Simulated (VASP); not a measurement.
# Timings for BF: PBE and r²SCAN

The system is a crystal of composition BF. A run at the r²SCAN level (8 atoms, 10×6×6 k mesh) needed 12 min in VASP, with 1 MPI rank on an AMD EPYC (Zen 5).

Cell: 8 atoms, space group Amm2, edges of 3.136, 5.740 and 5.740 Å, angles of 76.4°, 90° and 90°, 12.55 Å³ per atom. Single points with forces and stress, run with VASP 6.6.1. Settings: a 10×6×6 k mesh; no spin polarisation.

| Method | Basis | Gap (eV) | Pressure (GPa) | Largest force (eV/Å) | Wall time | Hardware |
| --- | --- | --- | --- | --- | --- | --- |
| PBE | PAW (B, F), 520 eV | 0.64 | 0.1 | 0.194 | 1.9 min | 1 MPI rank, Intel Xeon Platinum 8488C (Sapphire Rapids) |
| r²SCAN | PAW (B, F), 660 eV | 1.03 | −2.4 | 0.194 | 12 min | 1 MPI rank, AMD EPYC (Zen 5) |

No cost ratio is given, since the runs differ in hardware and settings. The time of r²SCAN includes a first step with PBE, which took 2.8 min.

Each step of the r²SCAN run was launched with `mpirun -np 1 vasp_std > vasp.out`.

Each time is the wall time of a single run on a host shared with other jobs, which makes it rough. Gaps are read on the k mesh, which can miss the band edges. Results belong to these settings; their convergence is not shown here.
